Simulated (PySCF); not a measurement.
# The cost of calculations on C6H8O2

C6H8O2 (SMILES C=C(C=CC)C(=O)O) has 16 atoms, and is taken here as neutral and with spin multiplicity 1. An NMR calculation at the PBE0/cc-pVDZ level (152 basis functions) took 61 s in PySCF, on 1 thread of an Intel Xeon at 2.5 GHz.

Neighbour distances: C–O 1.21 to 1.34 Å, C–C 1.33 to 1.49 Å, O–H 0.97 Å, C–H 1.08 to 1.09 Å. NMR calculations, computed with PySCF 2.14.0 (with in-house routines). Settings: cc-pVDZ (152 functions); density fitting. Each one ran with 1 thread of an Intel Xeon at 2.5 GHz.
- revPBE: 75 s; mean C shielding 79.5 ppm, mean H shielding 27.36 ppm, HOMO–LUMO gap 3.58 eV
- PBE0 (also field gradients): 61 s; mean C shielding 80.0 ppm, mean H shielding 27.25 ppm, HOMO–LUMO gap 5.48 eV

No ratio is drawn from the two times, since the runs differ in settings.

Each time is the wall time of a single run on a shared host, where other jobs can slow it. Results belong to these settings; their convergence is not shown here.
